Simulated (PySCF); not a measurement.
# The cost of calculations on HgPH3

HgPH3 has 5 atoms, and is taken here with a charge of +2 and with spin multiplicity 1. A run at the ωB97X level (65 basis functions) took 1.9 s in PySCF, on 2 threads of an Arm Neoverse V1, building on an earlier run.

Neighbour distances: Hg–P 2.46 Å, P–H 1.42 Å. Single points with forces, run with PySCF 2.14.0. Settings: Hg def2-SVP with ECP60, P def2-SVP, H def2-SVP (65 functions); density fitting; started from an earlier run. Each one ran with 2 threads of an Arm Neoverse V1.
- M06-L: 2.4 s; energy −495.83100 hartree, HOMO–LUMO gap 4.56 eV
- ωB97X: 1.9 s; energy −495.75380 hartree, HOMO–LUMO gap 10.31 eV

No ratio is drawn from the two times, because of a start from an earlier run.

The ωB97X run was launched with `OMP_NUM_THREADS=2 python run.py`.

Times are wall-clock times, each measured once on a shared host, where other jobs can slow it. Results belong to these settings; their convergence is not shown here.
